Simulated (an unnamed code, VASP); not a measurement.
# Timings for CaTl2O4: r²SCAN

The system is a crystal of composition CaTl2O4. A relaxation of cell and atoms at the r²SCAN+rVV10 level (7 atoms, 4×6×4 k mesh) finished in 65 s in the unnamed code, on 4 threads of an Arm Neoverse V1.

Starting cell: 7 atoms, space group P2/m, edges of 5.655, 3.461 and 5.746 Å, angles of 90°, 106.9° and 90°, 15.37 Å³ per atom. Relaxation of cell and atoms, run with the unnamed code. Further output: fields on a grid. Settings: plane waves to 500 eV with PAW; a 4×6×4 k mesh; no spin polarisation. r²SCAN+rVV10 took 65 s on 4 threads of an Arm Neoverse V1. Result: relaxed volume 15.30 Å³/atom, gap 1.12 eV.

The cell is the same as at the start above. Single point with forces and stress, computed with VASP 6.6.1. Settings: plane waves to 600 eV with PAW (Ca_sv, O, Tl_d); a 4×6×4 k mesh; no spin polarisation; PBEsol with 1 MPI rank on an Intel Xeon. Result: gap 0.78 eV, pressure 0.2 GPa, largest force 0.023 eV/Å.

The r²SCAN+rVV10 run was launched with `dft run input.yaml --threads 4 --pin off --max-ram 4608MiB --backend cpu --events-out ev --progress --plain --runs-dir out`.

Each time is the wall time of a single run on a shared host, where other jobs can slow it. The unnamed code was a development build of December 2026, and later builds may differ in speed. Gaps are read on the k mesh, which can miss the band edges. Results belong to these settings; their convergence is not shown here.
